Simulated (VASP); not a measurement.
# ZrSnS4: results and run times by method

The system is an interface cell of composition ZrSnS4. A run at the HSE06 level (6 atoms, 6×6×1 k mesh) finished in 35 min in VASP, with 4 MPI ranks on an Intel Xeon Platinum 8375C (Ice Lake).

Cell: 6 atoms, edges of 3.667, 3.667 and 24.060 Å, angles of 90°, 90° and 120°. Single points with forces and stress, computed with VASP 6.6.1. Settings: no spin polarisation.

| Method | Basis | k mesh | Gap (eV) | Largest force (eV/Å) | Wall time | Hardware |
| --- | --- | --- | --- | --- | --- | --- |
| PBE | PAW (S, Sn_d, Zr_sv), 400 eV | 12×12×1 | 1.11 | 0.297 | 2.7 min | 1 MPI rank, Intel Xeon |
| r²SCAN+rVV10 | PAW (S, Sn_d, Zr_sv), 440 eV | 12×12×1 | 1.42 | 0.007 | 22 min | 1 MPI rank, Intel Xeon Platinum 8488C (Sapphire Rapids) |
| HSE06 | PAW (S, Sn_d, Zr_sv), 400 eV | 6×6×1 | 1.91 | 0.282 | 35 min | 4 MPI ranks, Intel Xeon Platinum 8375C (Ice Lake) |

No ratio to PBE is drawn for r²SCAN+rVV10 or HSE06, since the runs differ in hardware and settings. The times of r²SCAN+rVV10 and HSE06 include a first step with PBE, which took 5.2 min and 29 s. A busy host probably lengthened the run of r²SCAN+rVV10.

Each step of the HSE06 run was launched with `mpirun -np 4 vasp_std > vasp.out`.

Each time is the wall time of a single run on a shared host, where other jobs can slow it. Gaps lie between the cell's highest filled and lowest empty level on the k mesh. The results hold for the settings shown, and need not be converged.
